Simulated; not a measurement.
The cost of calculations on MgSnO3

The system is a crystal of composition MgSnO3. A run at the HSE06 level (5 atoms, 4×4×4 k mesh) took 11 s, on 4 threads of an Arm Neoverse V1. Every run below took under five minutes.

Cell: 5 atoms, space group Pm-3m, edges of 3.981 Å, angles of 90°, 12.61 Å³ per atom. Single points with forces and stress, computed with an electronic-structure code. Settings: no spin polarisation.

Method  Basis        k mesh  Gap (eV)  Pressure (GPa)  Wall time  Hardware                                           Notes
PBE     PAW, 420 eV  6×6×6   1.02      5.3             1.2 s      2 threads, Arm Neoverse V2                         also bands on a path
PBEsol  PAW, 420 eV  4×4×4   0.99      0.8             0.62 s     4 threads, Arm Neoverse V1
r²SCAN  PAW, 500 eV  6×6×6   1.75      0.0             2.8 s      2 threads, Arm Neoverse V2                         also bands on a path
HSE06   PAW, 420 eV  4×4×4   2.45      −1.1            11 s       4 threads, Arm Neoverse V1
PBE0    PAW, 420 eV  4×4×4   3.16      −1.1            1.9 min    1 × NVIDIA H100 + 1 thread, AMD EPYC 7R13 (Zen 3)  also bands on a path

No ratio to PBE is drawn for r²SCAN, HSE06 or PBE0, since the runs differ in hardware or settings. From PBEsol to HSE06 the gap goes from 0.99 to 2.45 eV. A busy host probably lengthened the run of PBE0.

Starting cell: 5 atoms, space group Pm-3m, edges of 4.023 Å, angles of 90°, 13.02 Å³ per atom. Relaxations of cell and atoms, computed with an electronic-structure code. Settings: a 6×6×6 k mesh; no spin polarisation. Each one ran with 1 thread of an AMD EPYC 7R13 (Zen 3).

Method  Basis        Relaxed volume (Å³/atom)  Gap (eV)  Wall time  Notes
LDA     PAW, 420 eV  12.35                     1.05      12 s       also fields on a grid
r²SCAN  PAW, 500 eV  12.61                     1.75      14 s

No cost ratio is given, since the runs differ in settings.

The HSE06 run was launched with:
    dft run input.yaml --threads 4 --pin off --max-ram 4608MiB --backend cpu --events-out ev --progress --plain --runs-dir out

Times are wall-clock times, each measured once on a shared host, where other jobs can slow it. Other jobs may have used the GPU too. The program was a development build of December 2026, and later builds may differ in speed. Gaps are read on the k mesh, which can miss the band edges. Results belong to these settings; their convergence is not shown here.
